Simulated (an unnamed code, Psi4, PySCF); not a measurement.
# SiHSCl3: results and run times by method

SiHSCl3 (SMILES S[Si](Cl)(Cl)Cl) has 6 atoms, and is taken here as neutral and with spin multiplicity 1. A run at the CCSD(T)/def2-TZVPP level (224 basis functions) needed 81 s in the unnamed code, on 4 threads of an Arm Neoverse V1.

Neighbour distances: Si–Cl 2.03 Å, Si–S 2.10 Å, S–H 1.35 Å. Single points, run with the unnamed code. Hardware for each run: 4 threads of an Arm Neoverse V1.

| Method | Basis | Energy (hartree) | Correlation energy (hartree) | HOMO–LUMO gap (eV) | Dipole (D) | Wall time | Notes |
| --- | --- | --- | --- | --- | --- | --- | --- |
| LDA | def2-TZVPP (224 functions) | −2062.16828 | – | 5.26 | – | 1.2 s |  |
| BLYP-D4 | def2-TZVPP (224 functions) | −2069.14705 | – | 5.29 | – | 2.1 s |  |
| B97M-V | def2-TZVPP (224 functions) | −2068.61765 | – | 6.12 | – | 7.5 s |  |
| r²SCAN-D4 | def2-TZVPP (224 functions) | −2069.00971 | – | 5.99 | 1.08 | 5.5 s | also forces |
| HSE06-D4 | def2-TZVPP (224 functions) | −2068.40721 | – | 6.84 | – | 4.1 s |  |
| PBE0-D4 | def2-TZVPP (224 functions) | −2068.44426 | – | 7.62 | – | 3.7 s |  |
| ωB97X-V | def2-TZVPP (224 functions) | −2068.83585 | – | 12.27 | – | 8.5 s |  |
| PBE-QIDH | def2-TZVPP (224 functions) | −2068.01867 | – | – | – | 5.5 s | 25 frozen orbitals |
| MP2 | def2-QZVPP (380 functions) | −2066.80288 | −0.94142 | – | – | 14 s | 25 frozen orbitals |
| RPA@PBE | def2-TZVPP (224 functions) | −2067.14524 | −1.40648 | – | – | 4.0 s | 25 frozen orbitals |
| CCSD(T) | def2-TZVPP (224 functions) | −2066.76278 | −0.95956 | – | – | 81 s | 25 frozen orbitals |

On like hardware and at like settings, PBE-QIDH/def2-TZVPP took about 4.6 times as long as LDA/def2-TZVPP, RPA@PBE/def2-TZVPP about 3.3 times and CCSD(T)/def2-TZVPP about 67 times. No ratio to LDA/def2-TZVPP is drawn for r²SCAN-D4/def2-TZVPP or MP2/def2-QZVPP, since the runs differ in settings.

Another geometry was used too. Neighbour distances: Si–Cl 2.04 to 2.05 Å, Si–S 2.11 Å, S–H 1.35 Å. NMR calculations, computed with PySCF 2.14.0 (with in-house routines). Settings: pcSseg-2 (229 functions); density fitting. Each one ran with 1 thread of an Arm Neoverse V2.

| Method | Mean H shielding (ppm) | HOMO–LUMO gap (eV) |
| --- | --- | --- |
| PBE | 29.50 | 5.21 |
| B3LYP | 29.87 | 6.93 |

At the same numerical settings on the same kind of machine, B3LYP took about as long as PBE.

Neighbour distances: Si–Cl 2.03 Å, Si–S 2.10 Å, S–H 1.35 Å. Single points, computed with Psi4 1.11. Settings: density fitting. Each one ran with 2 threads of an Intel Xeon 6975P-C (Granite Rapids).

| Method | Basis | Energy (hartree) | Correlation energy (hartree) | HOMO–LUMO gap (eV) | Dipole (D) | Notes |
| --- | --- | --- | --- | --- | --- | --- |
| PBE-D4 | def2-TZVPP (224 functions) | −2068.27387 | – | 5.36 | 1.05 |  |
| r²SCAN-D4 | def2-TZVPP (224 functions) | −2069.00955 | – | 5.99 | 1.09 |  |
| B3LYP-D4 | def2-TZVPP (224 functions) | −2069.23624 | – | 7.11 | 1.08 |  |
| MP2 | def2-QZVPP (380 functions) | −2066.80219 | −0.94099 | – | – | 25 frozen orbitals; density fitting for correlation |
| CCSD(T) | def2-TZVPP (224 functions) | −2066.76426 | −0.96125 | – | – | 25 frozen orbitals; density fitting for correlation |

No ratio to PBE-D4/def2-TZVPP is drawn for the higher levels, since the runs differ in settings.

The CCSD(T)/def2-TZVPP (unnamed code) run was launched with `dft run in.yaml --threads 4 --pin off --events-out ev --progress --plain --max-ram 10444MiB`.

Times are wall-clock times, each measured once on a host shared with other jobs, which makes it rough. The times of the unnamed code are those of a development build of December 2026. Unless noted, its times include a search for a lower state from other starts. The results hold for the settings shown, and need not be converged.
